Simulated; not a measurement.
# What HF and r²SCAN cost for Al2H4S2F2

Al2H4S2F2 has 10 atoms, and is taken here as neutral and with spin multiplicity 1. A run at the r²SCAN-D4/def2-SVP level (120 basis functions) needed 2.2 s, on 2 threads of an Arm Neoverse V2. Every run below took under ten seconds.

Neighbour distances include: Al–S 2.38 Å, Al–Al 2.87 Å, Al–F 1.65 Å, S–H 1.34 Å. Single points, run with an electronic-structure code. Each one ran with 2 threads of an Arm Neoverse V2.
- r²SCAN-D4 (def2-SVP, 120 functions; no search from other starts): 2.2 s; energy −1482.86477 hartree, HOMO–LUMO gap 6.76 eV
- HF (STO-3G, 50 functions): 0.22 s; energy −1463.00583 hartree

No ratio is drawn from the two times, since the runs differ in settings.

The r²SCAN-D4/def2-SVP run was launched with `dft run input.yaml --threads 2 --pin off --max-ram 5220MiB --events-out events.jsonl --progress --plain --runs-dir runs`.

Each time is the wall time of a single run on a host shared with other jobs, which makes it rough. The times of the program are those of a development build of December 2026. Unless noted, its times include a search for a lower state from other starts. Results belong to these settings; their convergence is not shown here.
